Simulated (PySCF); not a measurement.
# C7H12GaN: results and run times by method

C7H12GaN (SMILES C[CH2][GaH2-][n+]1ccccc1) has 21 atoms, and is taken here as neutral and with spin multiplicity 1. An NMR calculation at the PBE0/pcSseg-1 level (237 basis functions) needed 93 s in PySCF, on 1 thread of an Arm Neoverse N1.

Neighbour distances include: Ga–N 2.13 Å, Ga–C 2.00 Å, C–N 1.34 Å, C–C 1.39 to 1.52 Å. NMR calculations, run with PySCF 2.14.0 (with in-house routines). Settings: pcSseg-1 (237 functions); density fitting. Each one ran with 1 thread of an Arm Neoverse N1.
- PBE0 (continuum solvent, tetrahydrofuran): 93 s; mean C shielding 79.1 ppm, mean H shielding 26.82 ppm, HOMO–LUMO gap 5.25 eV
- ωB97X-D: 2.0 min; mean C shielding 78.9 ppm, mean H shielding 26.98 ppm, HOMO–LUMO gap 8.13 eV

No ratio is drawn from the two times, since the runs differ in settings.

Each time is the wall time of a single run on a shared host, where other jobs can slow it. The results hold for the settings shown, and need not be converged.
